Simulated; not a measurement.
# The cost of calculations on C2HGaO

C2HGaO (SMILES [CH-]=[C][O][Ga]) has 5 atoms, and is taken here with a charge of −1 and with spin multiplicity 2. A run at the PBE0/def2-TZVPD level (177 basis functions) needed 18 s, on 1 thread of an AMD EPYC (Zen 3). Every run below took under a minute.

Neighbour distances: Ga–O 1.79 Å, C–O 1.30 Å, C–C 1.26 Å, C–H 1.08 Å. Single points, computed with an electronic-structure code. Settings: unrestricted. Each one ran with 2 threads of an Arm Neoverse V1.
- r²SCAN-D4 (def2-SVPD, 109 functions; no search from other starts): 4.2 s; energy −2076.38520 hartree
- HF (STO-3G, 34 functions): 3.9 s; energy −2050.01077 hartree

No cost ratio is given, since the runs differ in settings. ⟨S²⟩ of the unrestricted determinant reaches 2.35, against 0.75 for a pure spin state.

Another geometry was used too. Neighbour distances: Ga–O 1.87 Å, C–O 1.28 Å, C–C 1.23 Å, C–H 1.08 Å. Single point, computed with an electronic-structure code. Settings: def2-TZVPD (177 functions); unrestricted; no search from other starts. PBE0 took 18 s on 1 thread of an AMD EPYC (Zen 3). Result: energy −2076.48150 hartree.

The PBE0/def2-TZVPD run was launched with `dft run input.yaml --threads 1 --pin off --max-ram 2610MiB --events-out events.jsonl --progress --plain --runs-dir runs`.

Times are wall-clock times, each measured once on a shared host, where other jobs can slow it. The times of the program are those of a development build of December 2026. Unless noted, its times include a search for a lower state from other starts. Results belong to these settings; their convergence is not shown here.
